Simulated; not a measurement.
# What LDA and revPBE0 cost for C8H8O2

C8H8O2 has 18 atoms, and is taken here with a charge of +1 and with spin multiplicity 2. A run at the revPBE0/6-31G* level (156 basis functions) took 61 s, on 2 threads of an AMD EPYC 7R13 (Zen 3). Every run below took under five minutes.

Neighbour distances: C–O 1.20 to 1.35 Å, C–C 1.38 to 1.50 Å, O–H 0.97 Å, C–H 1.08 to 1.09 Å. Single points with forces, computed with an electronic-structure code. Settings: unrestricted. Each run used 2 threads of an AMD EPYC 7R13 (Zen 3).

| Method | Basis | Energy (hartree) | Wall time | Notes |
| --- | --- | --- | --- | --- |
| LDA | 6-31++G** (228 functions) | −455.91817 | 26 s | density fitting |
| revPBE0 | 6-31G* (156 functions) | −459.81900 | 61 s | scalar-relativistic |

No cost ratio is given, since the runs differ in settings.

The revPBE0/6-31G* run was launched with `dft run in.yaml --threads 2 --pin off --events-out ev --progress --plain --max-ram 22528MiB --backend cpu`.

Times are wall-clock times, each measured once on a host shared with other jobs, which makes it rough. The program was a development build of December 2026, and later builds may differ in speed. Unless noted, its times include a search for a lower state from other starts. The results hold for the settings shown, and need not be converged.
